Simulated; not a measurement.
SrTaO3 at 2 levels of theory: results, times and hardware

The system is a crystal of composition SrTaO3. A run at the r²SCAN level (5 atoms, 10×10×10 k mesh) took 79 s, on 1 thread of an Arm Neoverse V1. Every run below took under five minutes.

Cell: 5 atoms, space group Pm-3m, edges of 4.061 Å, angles of 90°, 13.40 Å³ per atom. Single points with forces, stress and populations, run with an electronic-structure code.

Method  Basis        k mesh    Gap (eV)  Pressure (GPa)  Net moment (μB)  Wall time  Hardware                                           Notes
PBE     PAW, 420 eV  4×4×4     none      0.9             0.62             2.0 s      1 thread, Intel Xeon Gold 6455B (Sapphire Rapids)  spin-polarised
r²SCAN  PAW, 500 eV  10×10×10  none      −4.2            –                79 s       1 thread, Arm Neoverse V1                          no spin polarisation; also bands on a path, DOS, Bader charges and fields on a grid

No cost ratio is given, since the runs differ in hardware and settings.

Starting cell: 5 atoms, space group Pm-3m, edges of 4.324 Å, angles of 90°, 16.16 Å³ per atom. Relaxation of cell and atoms, computed with an electronic-structure code. Further output: populations. Settings: plane waves to 500 eV with PAW; a 6×6×6 k mesh; spin-polarised. r²SCAN took 1.9 min on 1 thread of an Arm Neoverse V2. Result: relaxed volume 13.10 Å³/atom, no gap.

The r²SCAN (single point) run was launched with:
    dft run input.yaml --threads 1 --pin off --max-ram 2560MiB --backend cpu --events-out ev --progress --plain --runs-dir out

Times are wall-clock times, each measured once on a host shared with other jobs, which makes it rough. The program was a development build of December 2026, and later builds may differ in speed. With spin, its times can include a search for a lower state. Some runs may not have reached the lowest state. Results belong to these settings; their convergence is not shown here.
